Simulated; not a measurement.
# C6H7ClO at 3 levels of theory: results, times and hardware

C6H7ClO (SMILES OC1=CC(Cl)CC=C1) has 15 atoms, and is taken here as neutral and with spin multiplicity 1. A run at the CCSD(T)/def2-SVP level (151 basis functions) needed 1.7 min, on 2 threads of an Intel Xeon at 2.5 GHz (Skylake/Cascade Lake). Every run below took under five minutes.

Neighbour distances include: C–Cl 1.89 Å, C–O 1.36 Å, C–C 1.35 to 1.53 Å, O–H 0.97 Å. Single points, computed with an electronic-structure code. Each run used 2 threads of an Intel Xeon at 2.5 GHz (Skylake/Cascade Lake).

| Method | Basis | Energy (hartree) | Correlation energy (hartree) | Wall time | Notes |
| --- | --- | --- | --- | --- | --- |
| MP2 | def2-TZVPP (357 functions) | −767.13090 | −1.39523 | 51 s | 12 frozen orbitals |
| CCSD(T) | def2-SVP (151 functions) | −766.45477 | −1.22255 | 1.7 min | 12 frozen orbitals |

No ratio is drawn from the two times, since the runs differ in settings.

Another geometry was used too. Neighbour distances include: C–Cl 1.83 Å, C–O 1.36 Å, C–C 1.33 to 1.52 Å, O–H 0.96 Å. Single point, computed with an electronic-structure code. Settings: def2-SVP (151 functions); no search from other starts. r²SCAN-D4 took 6.3 s on 2 threads of an Intel Xeon at 2.5 GHz (Skylake/Cascade Lake). Result: energy −767.67184 hartree, HOMO–LUMO gap 3.48 eV.

The CCSD(T)/def2-SVP run was launched with `dft run input.yaml --threads 2 --pin off --max-ram 5220MiB --events-out events.jsonl --progress --plain --runs-dir runs`.

Times are wall-clock times, each measured once on a shared host, where other jobs can slow it. The program was a development build of December 2026, and later builds may differ in speed. Unless noted, its times include a search for a lower state from other starts. Results belong to these settings; their convergence is not shown here.
